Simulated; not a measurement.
The cost of calculations on LaNiGe2

The system is a crystal of composition LaNiGe2. A relaxation of cell and atoms at the r²SCAN level (8 atoms, 8×8×8 k mesh) took 2.2 min, on 8 threads of an Arm Neoverse V1.

Starting cell: 8 atoms, space group Cmcm, edges of 8.746, 8.746 and 4.245 Å, angles of 90°, 90° and 151.3°, 19.50 Å³ per atom. Relaxations of cell and atoms, computed with an electronic-structure code. Settings: an 8×8×8 k mesh; no spin polarisation.

Method  Basis        Relaxed volume (Å³/atom)  Gap (eV)  Wall time  Hardware
PBE     PAW, 420 eV  19.64                     none      67 s       8 threads, Arm Neoverse V2
PBEsol  PAW, 420 eV  18.78                     none      70 s       8 threads, Arm Neoverse V2
r²SCAN  PAW, 500 eV  19.32                     none      2.2 min    8 threads, Arm Neoverse V1

No ratio to PBE is drawn for r²SCAN, since the runs differ in hardware and settings.

The r²SCAN run was launched with:
    dft run input.yaml --threads 8 --pin off --max-ram 14336MiB --backend cpu --events-out ev --progress --plain --runs-dir out

Each time is the wall time of a single run on a shared host, where other jobs can slow it. The program was a development build of December 2026, and later builds may differ in speed. Results belong to these settings; their convergence is not shown here.
